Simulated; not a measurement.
# How long does CCSD(T) take for C3HBrClNO?

C3HBrClNO (SMILES Clc1coc(Br)n1) has 8 atoms, and is taken here as neutral and with spin multiplicity 1. A run at the CCSD(T)/def2-SVP level (125 basis functions) needed 60 s, on 2 threads of an Intel Xeon at 2.5 GHz (Skylake/Cascade Lake).

Neighbour distances include: C–Br 1.85 Å, C–Cl 1.71 Å, C–O 1.35 to 1.37 Å, C–N 1.29 to 1.37 Å. Single points, computed with an electronic-structure code. Each one ran with 2 threads of an Intel Xeon at 2.5 GHz (Skylake/Cascade Lake).

| Method | Basis | Energy (hartree) | Correlation energy (hartree) | Wall time | Notes |
| --- | --- | --- | --- | --- | --- |
| MP2 | def2-TZVPP (259 functions) | −3276.82834 | −1.35473 | 32 s | 19 frozen orbitals |
| CCSD(T) | def2-SVP (125 functions) | −3275.86368 | −1.15100 | 60 s | 19 frozen orbitals |

No ratio is drawn from the two times, since the runs differ in settings.

Another geometry was used too. Neighbour distances include: C–Br 1.84 Å, C–Cl 1.69 Å, C–O 1.33 to 1.35 Å, C–N 1.29 to 1.37 Å. Single point, run with an electronic-structure code. Settings: def2-SVP (125 functions); no search from other starts. r²SCAN-D4 took 4.8 s on 2 threads of an Intel Xeon at 2.5 GHz (Skylake/Cascade Lake). Result: energy −3278.41617 hartree, HOMO–LUMO gap 4.81 eV.

The CCSD(T)/def2-SVP run was launched with `dft run input.yaml --threads 2 --pin off --max-ram 5220MiB --events-out events.jsonl --progress --plain --runs-dir runs`.

Times are wall-clock times, each measured once on a host shared with other jobs, which makes it rough. The program was a development build of December 2026, and later builds may differ in speed. Unless noted, its times include a search for a lower state from other starts. The results hold for the settings shown, and need not be converged.
